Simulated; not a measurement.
# Ge4F8 at 5 levels of theory: results, times and hardware

Ge4F8 has 12 atoms, and is taken here with a charge of −1 and with spin multiplicity 2. A run at the PBE0-D4/def2-SVP level (240 basis functions) needed 21 s, on 4 threads of an Arm Neoverse V2, building on an earlier run. Every run below took under a minute.

Neighbour distances: Ge–Ge 2.50 to 2.63 Å, Ge–F 1.74 to 1.80 Å. Single points, run with an electronic-structure code. Settings: unrestricted; no search from other starts. Hardware for each run: 4 threads of an Arm Neoverse V2.

| Method | Basis | Energy (hartree) | Wall time | Notes |
| --- | --- | --- | --- | --- |
| PBE-D4 | def2-SVP (240 functions) | −9103.55800 | 8.5 s | started from an earlier run |
| r²SCAN-D4 | def2-SVP (240 functions) | −9105.19098 | 21 s | started from an earlier run |
| HF | 6-31G (180 functions) | −9095.88967 | 8.0 s |  |
| B3LYP-D4 | 6-31G (180 functions) | −9105.87567 | 13 s |  |
| PBE0-D4 | def2-SVP (240 functions) | −9103.73913 | 21 s | started from an earlier run; also forces |

On like hardware and at like settings, B3LYP-D4/6-31G took about 1.6 times as long as HF/6-31G. No ratio to HF/6-31G is drawn for PBE0-D4/def2-SVP, since the runs differ in settings.

The PBE0-D4/def2-SVP run was launched with `dft run in.yaml --threads 4 --pin off --events-out ev --progress --plain --max-ram 6963MiB`.

Each time is the wall time of a single run on a host shared with other jobs, which makes it rough. The times of the program are those of a development build of December 2026. Results belong to these settings; their convergence is not shown here.
